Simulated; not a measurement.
The cost of calculations on LiAlOCl

LiAlOCl has 4 atoms, and is taken here as neutral and with spin multiplicity 2. A run at the CCSD(T)/def2-TZVPP level (134 basis functions) finished in 52 s, on 2 threads of an Arm Neoverse V2. Every run below took under a minute.

Neighbour distances: Al–O 1.61 Å, Li–Cl 2.12 Å, Li–O 1.78 Å. Single points, run with an electronic-structure code. Settings: def2-TZVPP (134 functions); unrestricted. Each one ran with 2 threads of an Arm Neoverse V2.

Method     Energy (hartree)  Correlation energy (hartree)  Wall time  Notes
PBE-D4     −785.09743        –                             17 s
r²SCAN-D4  −785.41463        –                             58 s
B3LYP-D4   −785.56338        –                             21 s
PBE0-D4    −785.14060        –                             21 s
ωB97M-V    −785.43985        –                             13 s
CCSD(T)    −784.43438        −0.56575                      52 s       11 frozen orbitals

No ratio to PBE-D4 is drawn for the higher levels, because of different settings or searches for a lower state.

The CCSD(T) run was launched with:
    dft run in.yaml --threads 2 --pin off --events-out ev --progress --plain --max-ram 4352MiB

Times are wall-clock times, each measured once on a host shared with other jobs, which makes it rough. The times of the program are those of a development build of December 2026. Unless noted, its times include a search for a lower state from other starts. The results hold for the settings shown, and need not be converged.
